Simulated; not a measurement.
# The cost of calculations on C4H6ClFO2Ti

C4H6ClFO2Ti (SMILES [CH3][Ti-]1([F])([Cl])[O]C=CC=[O+]1) has 15 atoms, and is taken here as neutral and with spin multiplicity 1. A run at the CCSD(T)/def2-TZVPP level (407 basis functions) needed 50 s, on one NVIDIA H100 GPU and 4 threads of an AMD EPYC 7R13 (Zen 3).

Neighbour distances include: Ti–Cl 2.21 Å, Ti–F 1.76 Å, Ti–O 1.97 to 2.04 Å, Ti–C 2.06 Å. Single points, run with an electronic-structure code. Hardware for each run: one NVIDIA H100 GPU and 4 threads of an AMD EPYC 7R13 (Zen 3).

| Method | Basis | Energy (hartree) | Correlation energy (hartree) | HOMO–LUMO gap (eV) | Dipole (D) | Wall time | Notes |
| --- | --- | --- | --- | --- | --- | --- | --- |
| LDA | def2-TZVPP (407 functions) | −1709.74497 | – | 2.90 | – | 5.5 s |  |
| revPBE-D4 | def2-TZVPP (407 functions) | −1716.12564 | – | 3.07 | – | 4.8 s |  |
| B97M-V | def2-TZVPP (407 functions) | −1715.98691 | – | 3.61 | – | 11 s |  |
| r²SCAN-D4 | def2-TZVPP (407 functions) | −1716.13905 | – | 3.44 | 5.33 | 7.5 s | also forces |
| HSE06-D4 | def2-TZVPP (407 functions) | −1715.55477 | – | 4.55 | – | 6.0 s |  |
| LC-ωPBE | def2-TZVPP (407 functions) | −1715.80065 | – | 10.05 | – | 4.8 s |  |
| PBE0-D4 | def2-TZVPP (407 functions) | −1715.59096 | – | 5.33 | – | 7.0 s |  |
| PBE-QIDH | def2-TZVPP (407 functions) | −1715.31697 | – | – | – | 6.5 s | 17 frozen orbitals |
| MP2 | def2-QZVPP (742 functions) | −1714.58296 | −2.13545 | – | – | 7.0 s | 17 frozen orbitals |
| RPA@PBE | def2-TZVPP (407 functions) | −1715.34022 | −3.11171 | – | – | 9.0 s | 17 frozen orbitals |
| CCSD(T) | def2-TZVPP (407 functions) | −1714.51423 | −2.11247 | – | – | 50 s | 17 frozen orbitals |

No ratio to LDA/def2-TZVPP is drawn for the higher levels, because of different settings or a GPU on a shared host.

The CCSD(T)/def2-TZVPP run was launched with `dft run in.yaml --threads 4 --pin off --events-out ev --progress --plain --max-ram 66560MiB --backend cuda --devices 0, --max-vram 37GiB`.

Times are wall-clock times, each measured once on a host shared with other jobs, which makes it rough. Other jobs may have used the GPU too. The times of the program are those of a development build of December 2026. Unless noted, its times include a search for a lower state from other starts. The results hold for the settings shown, and need not be converged.
